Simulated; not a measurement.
# Timings for GaH2S: PBE, CCSD(T) and more

GaH2S has 4 atoms, and is taken here with a charge of −1 and with spin multiplicity 1. A run at the CCSD(T)/def2-TZVPPD level (139 basis functions) finished in 12 s, on 2 threads of an Intel Xeon Platinum 8259CL (Cascade Lake). Every run below took under a minute.

Neighbour distances: Ga–S 2.42 Å, Ga–H 1.71 Å, S–H 1.34 Å. Single points, run with an electronic-structure code. Settings: def2-TZVPPD (139 functions). Each run used 2 threads of an Intel Xeon Platinum 8259CL (Cascade Lake).

| Method | Energy (hartree) | Correlation energy (hartree) | HOMO–LUMO gap (eV) | Wall time | Notes |
| --- | --- | --- | --- | --- | --- |
| PBE-D4 | −2323.85136 | – | – | 1.1 s |  |
| r²SCAN-D4 | −2324.27254 | – | – | 2.5 s |  |
| B3LYP-D4 | −2324.39484 | – | – | 2.1 s |  |
| PBE0-D4 | −2323.91983 | – | 3.68 | 1.8 s |  |
| ωB97M-V | −2324.18059 | – | – | 5.5 s |  |
| CCSD(T) | −2322.44843 | −0.46004 | – | 12 s | 14 frozen orbitals |

At the same numerical settings on the same kind of machine, r²SCAN-D4 took about 2.2 times as long as PBE-D4, ωB97M-V about 5.0 times and CCSD(T) about 10 times.

The CCSD(T) run was launched with `dft run in.yaml --threads 2 --pin off --events-out ev --progress --plain --max-ram 4352MiB`.

Times are wall-clock times, each measured once on a shared host, where other jobs can slow it. The times of the program are those of a development build of December 2026. Unless noted, its times include a search for a lower state from other starts. Results belong to these settings; their convergence is not shown here.
